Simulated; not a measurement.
# What HF and r²SCAN cost for C3H9NSn

C3H9NSn (SMILES CCC[NH][SnH]) has 14 atoms, and is taken here as neutral and with spin multiplicity 1. A run at the r²SCAN-D4/def2-SVP level (127 basis functions) finished in 2.4 s, on 2 threads of an Arm Neoverse V2.

Neighbour distances include: Sn–N 2.02 Å, C–N 1.45 Å, C–C 1.52 to 1.53 Å, Sn–H 1.82 Å. Single points, run with an electronic-structure code. Hardware for each run: 2 threads of an Arm Neoverse V2.

| Method | Basis | Energy (hartree) | HOMO–LUMO gap (eV) | Wall time | Notes |
| --- | --- | --- | --- | --- | --- |
| r²SCAN-D4 | def2-SVP (127 functions) | −388.61942 | 3.15 | 2.4 s | no search from other starts; core potential |
| HF | STO-3G (56 functions) | −6134.47745 | – | 0.46 s |  |

No ratio is drawn from the two times, since the runs differ in settings.

The r²SCAN-D4/def2-SVP run was launched with `dft run input.yaml --threads 2 --pin off --max-ram 6090MiB --events-out events.jsonl --progress --plain --runs-dir runs`.

Times are wall-clock times, each measured once on a host shared with other jobs, which makes it rough. The program was a development build of December 2026, and later builds may differ in speed. Unless noted, its times include a search for a lower state from other starts. Results belong to these settings; their convergence is not shown here.
